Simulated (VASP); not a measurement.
# Timings for AmBr2: PBE and HSE06

The system is a crystal of composition AmBr2. A run at the HSE06 level (3 atoms, 4×4×4 k mesh) finished in 11 min in VASP, with 4 MPI ranks on an Intel Xeon 6975P-C (Granite Rapids).

Cell: 3 atoms, space group Fm-3m, edges of 5.254 Å, angles of 60°, 34.18 Å³ per atom. Single points with populations, run with VASP 6.6.1. Settings: a 4×4×4 k mesh; spin-polarised.
- PBE+U (plane waves to 500 eV with PAW (Am, Br); U = 4 eV on Am; symmetry off): 3.8 min with 1 MPI rank on an Intel Xeon Platinum 8375C (Ice Lake); gap 1.81 eV, pressure −0.1 GPa, net moment 7.00 μB
- HSE06 (plane waves to 400 eV with PAW (Am, Br); also fields on a grid): 11 min with 4 MPI ranks on an Intel Xeon 6975P-C (Granite Rapids); gap 1.72 eV, pressure −0.8 GPa, net moment 7.00 μB

No ratio is drawn from the two times, since the runs differ in hardware and settings. The time of HSE06 includes a first step with PBE, which took 13 s.

Each step of the HSE06 run was launched with `mpirun -np 4 vasp_std > vasp.out`.

Times are wall-clock times, each measured once on a host shared with other jobs, which makes it rough. Gaps are read on the k mesh, which can miss the band edges. Some runs may not have reached the lowest state. Results belong to these settings; their convergence is not shown here.
